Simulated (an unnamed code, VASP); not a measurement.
# Ga3Sb2As at 3 levels of theory: results, times and hardware

The system is a crystal of composition Ga3Sb2As. A run at the HSE06 level (6 atoms, 6×6×2 k mesh) finished in 71 s in the unnamed code, on one NVIDIA H100 GPU and 2 threads of an AMD EPYC 7R13 (Zen 3).

Cell: 6 atoms, space group P3m1, edges of 4.238, 4.238 and 10.355 Å, angles of 90°, 90° and 120°, 26.84 Å³ per atom. Single points with forces and stress, computed with the unnamed code. Settings: no spin polarisation.
- PBE (plane waves to 420 eV with PAW; 12×12×4 mesh; also bands on a path and fields on a grid): 32 s on 2 threads of an AMD EPYC 7R13 (Zen 3); no gap, pressure 2.1 GPa, largest force 0.064 eV/Å
- r²SCAN (plane waves to 500 eV with PAW; 6×6×2 mesh): 8.9 s on 2 threads of an Arm Neoverse V2; no gap, pressure 0.0 GPa, largest force 0.002 eV/Å
- HSE06 (plane waves to 420 eV with PAW; 6×6×2 mesh; also bands on a path): 71 s on one NVIDIA H100 GPU and 2 threads of an AMD EPYC 7R13 (Zen 3); no gap, pressure 0.2 GPa, largest force 0.044 eV/Å

No ratio to PBE is drawn for r²SCAN or HSE06, since the runs differ in hardware and settings.

Starting cell: 6 atoms, space group P3m1, edges of 4.296, 4.296 and 10.484 Å, angles of 90°, 90° and 120°, 27.93 Å³ per atom. Relaxation of cell and atoms, run with VASP 6.6.1. Settings: plane waves to 550 eV with PAW (As, Ga_d, Sb); a 6×6×2 k mesh; no spin polarisation; r²SCAN. Result: relaxed volume 26.87 Å³/atom, no gap.

r²SCAN includes a first relaxation with PBE.

Each step of the r²SCAN (VASP) run was launched with `mpirun -np 1 vasp_std > vasp.out`.

Times are wall-clock times, each measured once on a host shared with other jobs, which makes it rough. Other jobs may have used the GPU too. The times of the unnamed code are those of a development build of December 2026. The results hold for the settings shown, and need not be converged.
